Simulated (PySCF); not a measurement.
# What KT2 and PBE0 cost for C6H12Si

C6H12Si (SMILES C=C[SiH]1CCCC1) has 19 atoms, and is taken here as neutral and with spin multiplicity 1. An NMR calculation at the PBE0/pcSseg-1 level (186 basis functions) needed 22 s in PySCF, on 1 thread of an Arm Neoverse V2. Every run below took under a minute.

Neighbour distances: Si–C 1.88 to 1.90 Å, C–C 1.34 to 1.54 Å, Si–H 1.50 Å, C–H 1.10 to 1.11 Å. NMR calculations, run with PySCF 2.14.0 (with in-house routines). Settings: pcSseg-1 (186 functions); density fitting. Each one ran with 1 thread of an Arm Neoverse V2.

| Method | Mean C shielding (ppm) | Mean H shielding (ppm) | HOMO–LUMO gap (eV) | Wall time | Notes |
| --- | --- | --- | --- | --- | --- |
| KT2 | 121.4 | 28.41 | 4.86 | 32 s |  |
| PBE0 | 120.3 | 28.47 | 6.92 | 22 s | continuum solvent, chloroform; also field gradients |

No ratio is drawn from the two times, since the runs differ in settings.

Each time is the wall time of a single run on a host shared with other jobs, which makes it rough. The results hold for the settings shown, and need not be converged.
